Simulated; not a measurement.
# How long does MP2 take for C9H8O2Ru?

C9H8O2Ru has 20 atoms, and is taken here as neutral and with spin multiplicity 3, which need not be its ground state. A run at the MP2/def2-SVP level (225 basis functions) finished in 17 s, on 4 threads of an Arm Neoverse V1, building on an earlier run. Every run below took under five minutes.

Neighbour distances: Ru–C 1.85 to 2.48 Å, C–O 1.15 Å, C–C 1.36 to 1.43 Å, C–H 1.09 to 1.10 Å. Single points, run with an electronic-structure code. Settings: unrestricted; no search from other starts. Hardware for each run: 4 threads of an Arm Neoverse V1.

| Method | Basis | Energy (hartree) | Correlation energy (hartree) | Wall time | Notes |
| --- | --- | --- | --- | --- | --- |
| BLYP-D4 | def2-TZVP (429 functions) | −593.17774 | – | 24 s | core potential; started from an earlier run |
| PBE-D4 | def2-TZVP (429 functions) | −592.77167 | – | 20 s | core potential; started from an earlier run |
| r²SCAN-D4 | def2-TZVP (429 functions) | −593.09564 | – | 49 s | core potential; started from an earlier run |
| HF | STO-3G (90 functions) | −4886.64300 | – | 3.5 s |  |
| PBE0-D4 | def2-TZVP (429 functions) | −592.72522 | – | 72 s | core potential; started from an earlier run |
| B2PLYP | def2-TZVP (429 functions) | −592.77620 | – | 82 s | 11 frozen orbitals; core potential; started from an earlier run |
| MP2 | def2-SVP (225 functions) | −590.83604 | −2.00112 | 17 s | 11 frozen orbitals; core potential; started from an earlier run |

No ratio to PBE-D4/def2-TZVP is drawn for the higher levels, because of different settings or a start from an earlier run. ⟨S²⟩ of the unrestricted determinant reaches 2.48, against 2.00 for a pure spin state.

The MP2/def2-SVP run was launched with `dft run in.yaml --threads 4 --pin off --events-out ev --progress --plain --max-ram 6963MiB`.

Each time is the wall time of a single run on a host shared with other jobs, which makes it rough. The times of the program are those of a development build of December 2026. The results hold for the settings shown, and need not be converged.
